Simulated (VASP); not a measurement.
# Fe8O12: results and run times by method

The system is a slab of composition Fe8O12. A run at the r²SCAN+rVV10+U level (20 atoms, 4×4×1 k mesh) finished in 37 min in VASP, with 4 MPI ranks on an Intel Xeon 6975P-C (Granite Rapids).

Cell: 20 atoms, edges of 5.038, 5.038 and 25.576 Å, angles of 90°, 90° and 120°. Single point with forces, stress, populations and fields on a grid, run with VASP 6.6.1. Settings: plane waves to 520 eV with PAW (Fe, O); a 4×4×1 k mesh; spin-polarised. PBE-D3(BJ)+U (U = 4 eV on Fe) took 39 min with 1 MPI rank on an Intel Xeon. Result: gap 0.96 eV, largest force 4.332 eV/Å.

The forces show that the atoms are well away from equilibrium.

Cell: 20 atoms, edges of 5.038, 5.038 and 25.576 Å, angles of 90°, 90° and 120°. Its atoms' positions may differ from those above. Single point with forces, stress and populations, run with VASP 6.6.1. Settings: plane waves to 580 eV with PAW (Fe, O); a 4×4×1 k mesh; spin-polarised. r²SCAN+rVV10+U (U = 2 eV on Fe) took 37 min with 4 MPI ranks on an Intel Xeon 6975P-C (Granite Rapids). Result: gap 1.12 eV, largest force 4.871 eV/Å.

The forces show that the atoms are well away from equilibrium. The time of r²SCAN+rVV10+U includes a first step with PBE, which took 13 min.

Each step of the r²SCAN+rVV10+U run was launched with `mpirun -np 4 vasp_std > vasp.out`.

Each time is the wall time of a single run on a host shared with other jobs, which makes it rough. Gaps lie between the cell's highest filled and lowest empty level on the k mesh. The results hold for the settings shown, and need not be converged.
